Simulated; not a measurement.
# How long does r²SCAN take for C3H11BFN?

C3H11BFN (SMILES C[N+](C)(C)[BH2-]F) has 17 atoms, and is taken here as neutral and with spin multiplicity 1. A run at the r²SCAN-D4/def2-SVP level (139 basis functions) finished in 1.9 s, on 4 threads of an Arm Neoverse V1. Every run below took under ten seconds.

Neighbour distances include: B–F 1.39 Å, C–N 1.46 Å, B–N 1.67 Å, C–H 1.09 Å. Single points, run with an electronic-structure code. Each run used 4 threads of an Arm Neoverse V1.

| Method | Basis | Energy (hartree) | Wall time | Notes |
| --- | --- | --- | --- | --- |
| r²SCAN-D4 | def2-SVP (139 functions) | −300.03972 | 1.9 s | no search from other starts |
| HF | STO-3G (41 functions) | −294.82785 | 0.18 s |  |

No cost ratio is given, since the runs differ in settings.

The r²SCAN-D4/def2-SVP run was launched with `dft run input.yaml --threads 4 --pin off --max-ram 7830MiB --events-out events.jsonl --progress --plain --runs-dir runs`.

Each time is the wall time of a single run on a host shared with other jobs, which makes it rough. The times of the program are those of a development build of December 2026. Unless noted, its times include a search for a lower state from other starts. Results belong to these settings; their convergence is not shown here.
